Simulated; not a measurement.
# What PBE and CCSD(T) cost for BSiH3Cl

BSiH3Cl has 6 atoms, and is taken here with a charge of −1 and with spin multiplicity 1. A run at the CCSD(T)/def2-TZVPPD level (187 basis functions) finished in 33 s, on 2 threads of an Arm Neoverse V2. Every run below took under a minute.

Neighbour distances: B–Cl 1.82 Å, Si–H 1.53 to 1.66 Å, B–H 1.40 Å. Single points, run with an electronic-structure code. Settings: def2-TZVPPD (187 functions). Each one ran with 2 threads of an Arm Neoverse V2.

| Method | Energy (hartree) | Correlation energy (hartree) | HOMO–LUMO gap (eV) | Wall time | Notes |
| --- | --- | --- | --- | --- | --- |
| PBE-D4 | −775.94192 | – | – | 2.0 s |  |
| r²SCAN-D4 | −776.23995 | – | – | 4.0 s |  |
| B3LYP-D4 | −776.37273 | – | – | 3.2 s |  |
| PBE0-D4 | −776.00527 | – | 3.67 | 2.7 s |  |
| ωB97M-V | −776.24976 | – | – | 9.0 s |  |
| CCSD(T) | −775.31022 | −0.50944 | – | 33 s | 11 frozen orbitals |

With matching settings and hardware, r²SCAN-D4 took about 1.9 times as long as PBE-D4, ωB97M-V about 4.4 times and CCSD(T) about 16 times.

The CCSD(T) run was launched with `dft run in.yaml --threads 2 --pin off --events-out ev --progress --plain --max-ram 4352MiB`.

Each time is the wall time of a single run on a host shared with other jobs, which makes it rough. The times of the program are those of a development build of December 2026. Unless noted, its times include a search for a lower state from other starts. The results hold for the settings shown, and need not be converged.
